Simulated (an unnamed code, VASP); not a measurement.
What PBE and G₀W₀@PBE cost for MgSnP2

The system is a crystal of composition MgSnP2. A run at the G₀W₀@PBE level (4 atoms, 4×4×2 k mesh) needed 2.0 min in the unnamed code, on one NVIDIA H100 GPU and 2 threads of an AMD EPYC 7R13 (Zen 3).

Cell: 4 atoms, space group P-4m2, edges of 4.085, 4.085 and 5.970 Å, angles of 90°, 24.90 Å³ per atom. Single points, run with the unnamed code. Settings: no spin polarisation.

Method      Basis        k mesh  Gap (eV)  Pressure (GPa)  Largest force (eV/Å)  Wall time  Hardware                                            Notes
PBE         PAW, 420 eV  6×6×4   0.63      1.4             0.140                 15 s       2 threads, Arm Neoverse N1                          also forces, stress and bands on a path
r²SCAN      PAW, 500 eV  6×6×4   0.98      0.0             0.001                 18 s       2 threads, Arm Neoverse N1                          also forces, stress and bands on a path
HF          PAW, 420 eV  4×4×4   7.09      1.9             0.326                 3.1 min    2 threads, Arm Neoverse N1                          also forces, stress, bands on a path and fields on a grid
HSE06       PAW, 420 eV  4×4×4   1.40      −0.2            0.081                 2.4 min    2 threads, Arm Neoverse N1                          also forces, stress, bands on a path and fields on a grid
PBE0        PAW, 420 eV  4×4×4   2.05      −0.4            0.100                 2.4 min    2 threads, Arm Neoverse N1                          also forces, stress, bands on a path and fields on a grid
G₀W₀@HSE06  PAW, 420 eV  4×4×2   1.65      –               –                     3.5 min    1 × NVIDIA H100 + 2 threads, AMD EPYC 7R13 (Zen 3)  546 empty bands; screening to 180 eV; contour deformation
G₀W₀@LDA    PAW, 420 eV  4×4×2   1.05      –               –                     3.7 min    2 threads, Arm Neoverse V1                          374 empty bands; screening to 140 eV; contour deformation
G₀W₀@PBE    PAW, 420 eV  4×4×2   1.13      –               –                     2.0 min    1 × NVIDIA H100 + 2 threads, AMD EPYC 7R13 (Zen 3)  1059 empty bands; screening to 260 eV; contour deformation

With matching settings and hardware, PBE0 took about 0.77 times as long as HF. A ratio under one can come from fewer iterations or a quieter host. No ratio to HF is drawn for G₀W₀@HSE06, G₀W₀@LDA or G₀W₀@PBE, since the runs differ in hardware and settings. The 1.65 eV of G₀W₀@HSE06 is a quasiparticle gap; its starting point has 1.40 eV.

Starting cell: 4 atoms, space group P-4m2, edges of 4.123, 4.123 and 5.993 Å, angles of 90°, 25.47 Å³ per atom. Relaxations of cell and atoms, computed with VASP 6.6.1. Settings: a 6×6×4 k mesh; no spin polarisation.

Method  Basis                      Relaxed volume (Å³/atom)  Gap (eV)
PBEsol  PAW (Mg, P, Sn_d), 600 eV  24.70                     0.58
r²SCAN  PAW (Mg, P, Sn_d), 660 eV  24.83                     0.99

Starting cell: 4 atoms, space group P-4m2, edges of 4.085, 4.085 and 5.970 Å, angles of 90°, 24.90 Å³ per atom. Relaxation of cell and atoms, run with the unnamed code. Further output: fields on a grid. Settings: plane waves to 420 eV with PAW; a 4×4×4 k mesh; no spin polarisation. HSE06 took 4.8 min on 2 threads of an Arm Neoverse N1. Result: relaxed volume 24.85 Å³/atom, gap 1.40 eV.

The HSE06 (relaxation) run was launched with:
    dft run input.yaml --threads 2 --pin off --max-ram 2211MiB --backend cpu --events-out ev --progress --plain --runs-dir out

Times are wall-clock times, each measured once on a host shared with other jobs, which makes it rough. Other jobs may have used the GPU too. The unnamed code was a development build of December 2026, and later builds may differ in speed. Gaps are read on the k mesh, which can miss the band edges. The results hold for the settings shown, and need not be converged.
